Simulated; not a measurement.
# The cost of calculations on C2H6ClNSi2

C2H6ClNSi2 (SMILES C#C[SiH2]N[SiH2]Cl) has 12 atoms, and is taken here as neutral and with spin multiplicity 1. A run at the CCSD(T)/def2-SVP level (126 basis functions) finished in 20 s, on 2 threads of an Arm Neoverse V2. Every run below took under a minute.

Neighbour distances include: Si–Cl 2.09 Å, Si–N 1.73 to 1.75 Å, Si–C 1.84 Å, C–C 1.22 Å. Single points, run with an electronic-structure code. Each one ran with 2 threads of an Arm Neoverse V2.
- MP2 (def2-TZVPP, 303 functions; 18 frozen orbitals): 12 s; energy −1172.13662 hartree, correlation energy −0.93867 hartree
- CCSD(T) (def2-SVP, 126 functions; 18 frozen orbitals): 20 s; energy −1171.49734 hartree, correlation energy −0.82505 hartree

No ratio is drawn from the two times, since the runs differ in settings.

Another geometry was used too. Neighbour distances include: Si–Cl 2.01 Å, Si–N 1.72 to 1.74 Å, Si–C 1.85 Å, C–C 1.20 Å. Single point, computed with an electronic-structure code. Settings: def2-SVP (126 functions); no search from other starts. r²SCAN-D4 took 3.3 s on 2 threads of an Arm Neoverse V2. Result: energy −1173.20131 hartree, HOMO–LUMO gap 5.70 eV.

The CCSD(T)/def2-SVP run was launched with `dft run input.yaml --threads 2 --pin off --max-ram 5220MiB --events-out events.jsonl --progress --plain --runs-dir runs`.

Times are wall-clock times, each measured once on a host shared with other jobs, which makes it rough. The times of the program are those of a development build of December 2026. Unless noted, its times include a search for a lower state from other starts. Results belong to these settings; their convergence is not shown here.
